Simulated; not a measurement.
# Timings for CuBSiF2: HF and r²SCAN

CuBSiF2 (SMILES F[Si](F)=[B][Cu]) has 5 atoms, and is taken here as neutral and with spin multiplicity 1. A run at the r²SCAN-D4/def2-SVP level (91 basis functions) finished in 2.0 s, on 1 thread of an Intel Xeon 6975P-C (Granite Rapids). Every run below took under ten seconds.

Neighbour distances: Cu–B 1.96 Å, Si–F 1.62 Å, B–Si 1.81 Å. Single points, run with an electronic-structure code. Each one ran with 1 thread of an Intel Xeon 6975P-C (Granite Rapids).

| Method | Basis | Energy (hartree) | HOMO–LUMO gap (eV) | Wall time | Notes |
| --- | --- | --- | --- | --- | --- |
| r²SCAN-D4 | def2-SVP (91 functions) | −2153.87472 | 0.61 | 2.0 s | no search from other starts |
| HF | STO-3G (42 functions) | −2126.23999 | – | 2.3 s |  |

No ratio is drawn from the two times, since the runs differ in settings.

The r²SCAN-D4/def2-SVP run was launched with `dft run input.yaml --threads 1 --pin off --max-ram 2610MiB --events-out events.jsonl --progress --plain --runs-dir runs`.

Times are wall-clock times, each measured once on a host shared with other jobs, which makes it rough. The times of the program are those of a development build of December 2026. Unless noted, its times include a search for a lower state from other starts. Results belong to these settings; their convergence is not shown here.
